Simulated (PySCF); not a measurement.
# What PBE and B3LYP cost for C12H16O6

C12H16O6 (SMILES C=C(C(=O)OC)C1COC2(CCC(=O)CC2)OO1) has 34 atoms, and is taken here as neutral and with spin multiplicity 1. An NMR calculation at the B3LYP/pcSseg-1 level (386 basis functions) needed 11 min in PySCF, on 1 thread of an Intel Xeon Platinum 8259CL (Cascade Lake).

Neighbour distances: O–O 1.42 Å, C–O 1.20 to 1.42 Å, C–C 1.33 to 1.54 Å, C–H 1.07 to 1.10 Å. NMR calculations, run with PySCF 2.14.0 (with in-house routines). Settings: pcSseg-1 (386 functions); density fitting. Each run used 1 thread of an Intel Xeon Platinum 8259CL (Cascade Lake).
- PBE: 9.6 min; mean C shielding 88.5 ppm, mean H shielding 28.01 ppm, HOMO–LUMO gap 2.93 eV
- B3LYP: 11 min; mean C shielding 87.1 ppm, mean H shielding 28.25 ppm, HOMO–LUMO gap 5.00 eV
- PBE0: 8.5 min; mean C shielding 93.5 ppm, mean H shielding 28.12 ppm, HOMO–LUMO gap 5.45 eV

No ratio to PBE is drawn for B3LYP or PBE0, because of possibly different loads on the hosts. A busy host probably lengthened the runs of B3LYP and PBE0.

Each time is the wall time of a single run on a shared host, where other jobs can slow it. The results hold for the settings shown, and need not be converged.
